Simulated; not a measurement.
How long does CCSD(T) take for AlSi2N2H9?

AlSi2N2H9 has 14 atoms, and is taken here as neutral and with spin multiplicity 1. A run at the CCSD(T)/def2-TZVPP level (314 basis functions) took 9.4 min, on 4 threads of an AMD EPYC 7B13 (Zen 3). Every run below took under ten minutes.

Neighbour distances include: Al–Si 2.67 Å, Si–N 1.68 to 1.81 Å, Al–N 1.88 to 2.06 Å, Si–H 1.49 Å. Single points, run with an electronic-structure code. Each run used 4 threads of an AMD EPYC 7B13 (Zen 3).

Method     Basis                       Energy (hartree)  Correlation energy (hartree)  HOMO–LUMO gap (eV)  Dipole (D)  Wall time  Notes
PBE-D4     def2-TZVPP (314 functions)  −935.94471        –                             4.37                4.13        3.1 s      also forces
r²SCAN-D4  def2-TZVPP (314 functions)  −936.38797        –                             5.06                4.25        5.5 s      also forces
PBE0-D4    def2-TZVPP (314 functions)  −936.04280        –                             6.42                –           4.1 s
ωB97M-V    def2-TZVPP (314 functions)  −936.41351        –                             10.18               4.25        14 s       also forces
ωB97X-V    def2-TZVPP (314 functions)  −936.36594        –                             10.67               –           9.5 s
B2PLYP     def2-TZVPP (314 functions)  −936.07933        –                             –                   –           8.0 s      17 frozen orbitals
MP2        def2-QZVPP (594 functions)  −934.98229        −0.81501                      –                   –           28 s       17 frozen orbitals
CCSD(T)    def2-TZVPP (314 functions)  −934.98589        −0.85049                      –                   –           9.4 min    17 frozen orbitals

At the same numerical settings on the same kind of machine, r²SCAN-D4/def2-TZVPP took about 1.8 times as long as PBE-D4/def2-TZVPP, and ωB97M-V/def2-TZVPP about 4.4 times. No ratio to PBE-D4/def2-TZVPP is drawn for the other higher levels, since the runs differ in settings.

The CCSD(T)/def2-TZVPP run was launched with:
    dft run in.yaml --threads 4 --pin off --events-out ev --progress --plain --max-ram 10444MiB

Each time is the wall time of a single run on a shared host, where other jobs can slow it. The program was a development build of December 2026, and later builds may differ in speed. Unless noted, its times include a search for a lower state from other starts. Results belong to these settings; their convergence is not shown here.
